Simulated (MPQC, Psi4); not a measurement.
How long does KMLYP take for InHF?

InHF has 3 atoms, and is taken here with a charge of −1 and with spin multiplicity 1. A run at the KMLYP/STO-3G level (33 basis functions) took 2.7 s in Psi4, on 1 thread of an Intel Xeon 6975P-C (Granite Rapids). Every run below took under ten seconds.

Neighbour distances: In–F 1.97 Å, In–H 1.78 Å. Single point with forces, computed with Psi4 1.11. Settings: STO-3G (33 functions); unrestricted. KMLYP took 2.7 s on 1 thread of an Intel Xeon 6975P-C (Granite Rapids). Result: energy −5782.09590 hartree.

The highest filled level lies above zero in at least one run, where the extra charge is then held only by the finite basis.

The geometry is the same as above. Single point, run with MPQC 2.3.1. Settings: STO-3G (33 functions); started from an earlier run. B3LYP5 took 3.6 s on 1 thread of an Intel Xeon Platinum 8488C (Sapphire Rapids). Result: energy −5783.38590 hartree, HOMO–LUMO gap 2.88 eV.

The highest filled level lies above zero in at least one run, where the extra charge is then held only by the finite basis.

The KMLYP run was launched with:
    psi4 -n 1 calc.inp calc.out

Each time is the wall time of a single run on a shared host, where other jobs can slow it. The results hold for the settings shown, and need not be converged.
